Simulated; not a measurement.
What PBE and RPA@PBE cost for Cd2I3

Cd2I3 has 5 atoms, and is taken here as neutral and with spin multiplicity 2. A run at the RPA@PBE/def2-TZVP level (230 basis functions) took 25 s, on 4 threads of an Arm Neoverse V1, building on an earlier run. Every run below took under a minute.

Neighbour distances: Cd–I 2.75 to 3.24 Å, Cd–Cd 3.01 Å. Single points, computed with an electronic-structure code. Settings: def2-TZVP (230 functions); unrestricted; no search from other starts; core potential; started from an earlier run. Each one ran with 4 threads of an Arm Neoverse V1.

Method     Energy (hartree)  Correlation energy (hartree)  Dipole (D)  Wall time  Notes
LDA        −1226.99807       –                             –           3.4 s
PBE-D4     −1228.79844       –                             0.09        7.5 s      also forces
B97M-V     −1228.75706       –                             –           30 s
r²SCAN-D4  −1229.28835       –                             –           18 s
HF         −1223.89261       –                             –           9.0 s
PBE0-D4    −1228.85744       –                             –           16 s
MP2        −1226.36652       −2.47391                      –           17 s       12 frozen orbitals
RPA@PBE    −1226.92215       −3.12083                      –           25 s       12 frozen orbitals

No ratio to PBE-D4 is drawn for the higher levels, since the runs differ in settings.

The RPA@PBE run was launched with:
    dft run in.yaml --threads 4 --pin off --events-out ev --progress --plain --max-ram 4787MiB

Times are wall-clock times, each measured once on a shared host, where other jobs can slow it. The times of the program are those of a development build of December 2026. Results belong to these settings; their convergence is not shown here.
